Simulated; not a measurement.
# Ta23BO60: results and run times by method

The system is a supercell of composition Ta23BO60 with a charge of −2 per cell. A run at the HSE06 level (84 atoms, 1×1×1 k mesh) needed 26 s, on one NVIDIA H100 GPU and 4 threads of an AMD EPYC 7R13 (Zen 3), building on an earlier run. Every run below took under a minute.

Cell: 84 atoms, edges of 13.272, 13.272 and 10.709 Å, angles of 90°, 90° and 50.9°, 17.42 Å³ per atom. Single points with forces, run with an electronic-structure code. Settings: a 1×1×1 k mesh; no spin polarisation. Hardware for each run: one NVIDIA H100 GPU and 4 threads of an AMD EPYC 7R13 (Zen 3).
- PBEsol (plane waves to 420 eV with PAW (an earlier set); started from an earlier run): 5.8 s; gap 2.55 eV, largest force 0.027 eV/Å
- r²SCAN (plane waves to 500 eV with PAW (an earlier set)): 6.4 s; gap 2.96 eV, largest force 0.298 eV/Å
- HSE06 (plane waves to 420 eV with PAW (an earlier set); started from an earlier run; also populations and analysis of states): 26 s; gap 3.97 eV, largest force 0.744 eV/Å

No ratio to PBEsol is drawn for r²SCAN or HSE06, since the runs differ in settings. The gap is 1.42 eV wider with HSE06 than with PBEsol.

Each time is the wall time of a single run on a host shared with other jobs, which makes it rough. Other jobs may have used the GPU too. The times of the program are those of a development build of December 2026. Gaps lie between the cell's highest filled and lowest empty level on the k mesh. The results hold for the settings shown, and need not be converged.
